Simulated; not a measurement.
W2B2 at 3 levels of theory: results, times and hardware

W2B2 has 4 atoms, and is taken here with a charge of −1 and with spin multiplicity 2. A run at the PBE0-D4/def2-TZVPD level (160 basis functions) took 9.5 s, on 4 threads of an Arm Neoverse V2, building on an earlier run. Every run below took under a minute.

Neighbour distances: W–W 2.28 Å, W–B 1.99 Å. Single points, run with an electronic-structure code. Settings: def2-TZVPD (160 functions); unrestricted; no search from other starts; core potential; started from an earlier run. Each one ran with 4 threads of an Arm Neoverse V2.

Method     Energy (hartree)  Wall time
PBE-D4     −183.78177        7.5 s
r²SCAN-D4  −183.78282        19 s
PBE0-D4    −183.64363        9.5 s

No ratio to PBE-D4 is drawn for r²SCAN-D4 or PBE0-D4, because of a start from an earlier run. The highest filled level lies above zero in at least one run, where the extra charge is then held only by the finite basis. ⟨S²⟩ of the unrestricted determinant reaches 1.06, against 0.75 for a pure spin state.

The PBE0-D4 run was launched with:
    dft run in.yaml --threads 4 --pin off --events-out ev --progress --plain --max-ram 3916MiB

Times are wall-clock times, each measured once on a shared host, where other jobs can slow it. The program was a development build of December 2026, and later builds may differ in speed. The results hold for the settings shown, and need not be converged.
